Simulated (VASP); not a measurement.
# What PBE and r²SCAN cost for Mg2ZnS3

The system is a crystal of composition Mg2ZnS3. A run at the r²SCAN level (12 atoms, 6×6×4 k mesh) finished in 17 min in VASP, with 1 MPI rank on an Intel Xeon Platinum 8488C (Sapphire Rapids).

Cell: 12 atoms, space group P31m, edges of 6.895, 6.895 and 6.449 Å, angles of 90°, 90° and 120°, 22.13 Å³ per atom. Single points with forces and stress, computed with VASP 6.6.1. Settings: a 6×6×4 k mesh; no spin polarisation.

| Method | Basis | Gap (eV) | Pressure (GPa) | Largest force (eV/Å) | Wall time | Hardware |
| --- | --- | --- | --- | --- | --- | --- |
| PBE | PAW (Mg, S, Zn), 520 eV | 2.81 | −0.1 | 0.025 | 6.2 min | 1 MPI rank, Intel Xeon Platinum 8488C (Sapphire Rapids) |
| PBEsol | PAW (Mg, S, Zn), 600 eV | 2.67 | −1.9 | 0.141 | 7.8 min | 1 MPI rank, Intel Xeon |
| r²SCAN | PAW (Mg, S, Zn), 520 eV | 3.41 | −1.6 | 0.028 | 17 min | 1 MPI rank, Intel Xeon Platinum 8488C (Sapphire Rapids) |

On like hardware and at like settings, r²SCAN took about 2.8 times as long as PBE. The gap is 0.60 eV wider with r²SCAN than with PBE. The time of r²SCAN includes a first step with PBE, which took 4.7 min.

Each step of the r²SCAN run was launched with `mpirun -np 1 vasp_std > vasp.out`.

Times are wall-clock times, each measured once on a host shared with other jobs, which makes it rough. Gaps are read on the k mesh, which can miss the band edges. The results hold for the settings shown, and need not be converged.
